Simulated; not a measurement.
# How long does CCSD(T) take for LiAlHF?

LiAlHF has 4 atoms, and is taken here as neutral and with spin multiplicity 1. A run at the CCSD(T)/def2-TZVPP level (106 basis functions) finished in 3.7 s, on 2 threads of an Arm Neoverse V1. Every run below took under ten seconds.

Neighbour distances: Li–Al 2.85 Å, F–H 0.95 Å. No bond of normal length joins LiAl and HF, which come within 2.46 Å. Single points, run with an electronic-structure code. Settings: def2-TZVPP (106 functions). Hardware for each run: 2 threads of an Arm Neoverse V1.

| Method | Energy (hartree) | Correlation energy (hartree) | HOMO–LUMO gap (eV) | Wall time | Notes |
| --- | --- | --- | --- | --- | --- |
| PBE-D4 | −350.13491 | – | – | 1.1 s |  |
| r²SCAN-D4 | −350.30022 | – | – | 1.7 s |  |
| B3LYP-D4 | −350.42217 | – | – | 0.80 s |  |
| PBE0-D4 | −350.15687 | – | 2.16 | 0.85 s |  |
| ωB97M-V | −350.33108 | – | – | 3.2 s |  |
| CCSD(T) | −349.78355 | −0.40352 | – | 3.7 s | 6 frozen orbitals |

On like hardware and at like settings, r²SCAN-D4 took about 1.5 times as long as PBE-D4, ωB97M-V about 2.8 times and CCSD(T) about 3.2 times. No ratio to PBE-D4 is drawn for B3LYP-D4 or PBE0-D4, because of a very short run.

The CCSD(T) run was launched with `dft run in.yaml --threads 2 --pin off --events-out ev --progress --plain --max-ram 4352MiB`.

Each time is the wall time of a single run on a host shared with other jobs, which makes it rough. The times of the program are those of a development build of December 2026. Unless noted, its times include a search for a lower state from other starts. Results belong to these settings; their convergence is not shown here.
